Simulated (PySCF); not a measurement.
C5H6BrF at 2 levels of theory: results, times and hardware

C5H6BrF (SMILES C=CC1CC1(F)Br) has 13 atoms, and is taken here as neutral and with spin multiplicity 1. A run at the PBE0/def2-SVP level (146 basis functions) finished in 7.2 s in PySCF, on 1 thread of an Arm Neoverse V2. Every run below took under a minute.

Neighbour distances: C–Br 1.93 Å, C–F 1.35 Å, C–C 1.32 to 1.52 Å, C–H 1.08 Å. Single point, computed with PySCF 2.14.0 (with in-house routines). Settings: def2-SVP (146 functions); density fitting; continuum solvent, acetone. PBE0 took 7.2 s on 1 thread of an Arm Neoverse V2. Result: energy −2866.92569 hartree, HOMO–LUMO gap 6.91 eV, dipole 2.53 D.

The geometry is the same as above. NMR calculation, run with PySCF 2.14.0 (with in-house routines). Settings: pcSseg-1 (173 functions); density fitting; continuum solvent, acetone. KT3 took 15 s on 1 thread of an Arm Neoverse V2. Result: mean C shielding 102.7 ppm, mean H shielding 27.87 ppm, HOMO–LUMO gap 4.64 eV.

Each time is the wall time of a single run on a shared host, where other jobs can slow it. Results belong to these settings; their convergence is not shown here.
